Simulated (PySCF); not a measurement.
# Timings for B2P2H8: PBE and PBE0

B2P2H8 has 12 atoms, and is taken here as neutral and with spin multiplicity 1. An NMR calculation at the PBE0/pcSseg-1 level (122 basis functions) finished in 7.2 s in PySCF, on 1 thread of an Arm Neoverse V2. Every run below took under ten seconds.

Neighbour distances: P–P 2.67 Å, B–P 1.96 Å, P–H 1.39 Å, B–H 1.18 to 1.19 Å. NMR calculations, computed with PySCF 2.14.0 (with in-house routines). Settings: density fitting. Hardware for each run: 1 thread of an Arm Neoverse V2.

| Method | Basis | Mean H shielding (ppm) | HOMO–LUMO gap (eV) | Wall time | Notes |
| --- | --- | --- | --- | --- | --- |
| PBE | MINI (36 functions) | 28.28 | 7.68 | 2.0 s | continuum solvent, cyclohexane |
| PBE0 | pcSseg-1 (122 functions) | 28.55 | 7.51 | 7.2 s | also field gradients |

No ratio is drawn from the two times, since the runs differ in settings.

Each time is the wall time of a single run on a shared host, where other jobs can slow it. Results belong to these settings; their convergence is not shown here.
